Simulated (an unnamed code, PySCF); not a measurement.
# How long does CCSD(T) take for C2H9AlSi?

C2H9AlSi has 13 atoms, and is taken here as neutral and with spin multiplicity 1. A run at the CCSD(T)/def2-TZVPP level (272 basis functions) finished in 7.2 min in the unnamed code, on 4 threads of an Arm Neoverse V1, building on an earlier run.

Neighbour distances: Al–Si 2.47 Å, Al–C 1.96 Å, Si–H 1.50 Å, C–H 1.10 to 1.11 Å. Single points, run with the unnamed code. Settings: no search from other starts. Each run used 4 threads of an Arm Neoverse V1.

| Method | Basis | Energy (hartree) | Correlation energy (hartree) | HOMO–LUMO gap (eV) | Wall time | Notes |
| --- | --- | --- | --- | --- | --- | --- |
| BLYP-D4 | def2-TZVP (190 functions) | −613.55348 | – | 3.92 | 1.6 s | started from an earlier run |
| PBE-D4 | def2-TZVP (190 functions) | −613.18946 | – | 3.92 | 1.5 s | started from an earlier run |
| r²SCAN-D4 | def2-TZVP (190 functions) | −613.48840 | – | 4.39 | 2.8 s | started from an earlier run |
| HF | STO-3G (37 functions) | −604.70372 | – | 15.46 | 0.10 s |  |
| LC-ωPBE | def2-TZVP (190 functions) | −613.37532 | – | 10.37 | 2.0 s | started from an earlier run |
| PBE0-D4 | def2-TZVP (190 functions) | −613.26106 | – | 5.76 | 2.1 s | started from an earlier run |
| ωB97M-V | def2-TZVP (190 functions) | −613.48806 | – | 9.39 | 7.0 s | started from an earlier run |
| PBE-QIDH | def2-TZVP (190 functions) | −613.05872 | – | – | 3.5 s | 12 frozen orbitals; started from an earlier run |
| MP2 | def2-TZVP (190 functions) | −612.41475 | −0.54227 | – | 1.6 s | 12 frozen orbitals; started from an earlier run |
| RPA@PBE | def2-TZVP (190 functions) | −612.82189 | −0.99705 | – | 3.1 s | 12 frozen orbitals; started from an earlier run |
| CCSD(T) | def2-TZVPP (272 functions) | −612.53069 | −0.65550 | – | 7.2 min | 12 frozen orbitals; started from an earlier run |

No ratio to PBE-D4/def2-TZVP is drawn for the higher levels, because of different settings or a start from an earlier run.

Another geometry was used too. Neighbour distances: Al–Si 2.43 Å, Al–C 2.00 Å, Si–H 1.48 Å, C–H 1.10 Å. Single points with forces, run with PySCF 2.14.0. Hardware for each run: 1 thread of an Intel Xeon at 2.7 GHz.

| Method | Basis | Energy (hartree) | Correlation energy (hartree) | HOMO–LUMO gap (eV) | Dipole (D) | Notes |
| --- | --- | --- | --- | --- | --- | --- |
| PBE | cc-pVDZ (109 functions) | −613.11986 | – | 3.98 | 1.41 |  |
| HF | def2-SVP (109 functions) | −611.59870 | – | 11.31 | 1.43 |  |
| PBE0 | def2-SVP (109 functions) | −612.97842 | – | 5.87 | 1.42 |  |
| MP2 | 6-311G** (142 functions) | −612.33767 | −0.48277 | – | – | 12 frozen orbitals |

The CCSD(T)/def2-TZVPP run was launched with `dft run in.yaml --threads 4 --pin off --events-out ev --progress --plain --max-ram 3916MiB`.

Times are wall-clock times, each measured once on a host shared with other jobs, which makes it rough. The unnamed code was a development build of December 2026, and later builds may differ in speed. Results belong to these settings; their convergence is not shown here.
